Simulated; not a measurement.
# The cost of calculations on GeSi2H7Cl

GeSi2H7Cl (SMILES [SiH3][SiH](Cl)[GeH3]) has 11 atoms, and is taken here as neutral and with spin multiplicity 1. A run at the CCSD(T)/def2-SVP level (121 basis functions) took 25 s, on 2 threads of an Intel Xeon at 2.5 GHz (Skylake/Cascade Lake). Every run below took under a minute.

Neighbour distances include: Ge–Si 2.39 Å, Si–Cl 2.10 Å, Si–Si 2.35 Å, Ge–H 1.54 Å. Single points, run with an electronic-structure code. Each one ran with 2 threads of an Intel Xeon at 2.5 GHz (Skylake/Cascade Lake).
- MP2 (def2-TZVPP, 272 functions; 24 frozen orbitals): 20 s; energy −3117.59046 hartree, correlation energy −0.70323 hartree
- CCSD(T) (def2-SVP, 121 functions; 24 frozen orbitals): 25 s; energy −3116.90245 hartree, correlation energy −0.64567 hartree

No ratio is drawn from the two times, since the runs differ in settings.

Another geometry was used too. Neighbour distances include: Ge–Si 2.35 Å, Si–Cl 2.04 Å, Si–Si 2.33 Å, Ge–H 1.50 Å. Single point, run with an electronic-structure code. Settings: def2-SVP (121 functions); no search from other starts. r²SCAN-D4 took 4.8 s on 2 threads of an Intel Xeon at 2.5 GHz (Skylake/Cascade Lake). Result: energy −3119.75321 hartree, HOMO–LUMO gap 5.79 eV.

The CCSD(T)/def2-SVP run was launched with `dft run input.yaml --threads 2 --pin off --max-ram 5220MiB --events-out events.jsonl --progress --plain --runs-dir runs`.

Times are wall-clock times, each measured once on a host shared with other jobs, which makes it rough. The program was a development build of December 2026, and later builds may differ in speed. Unless noted, its times include a search for a lower state from other starts. Results belong to these settings; their convergence is not shown here.
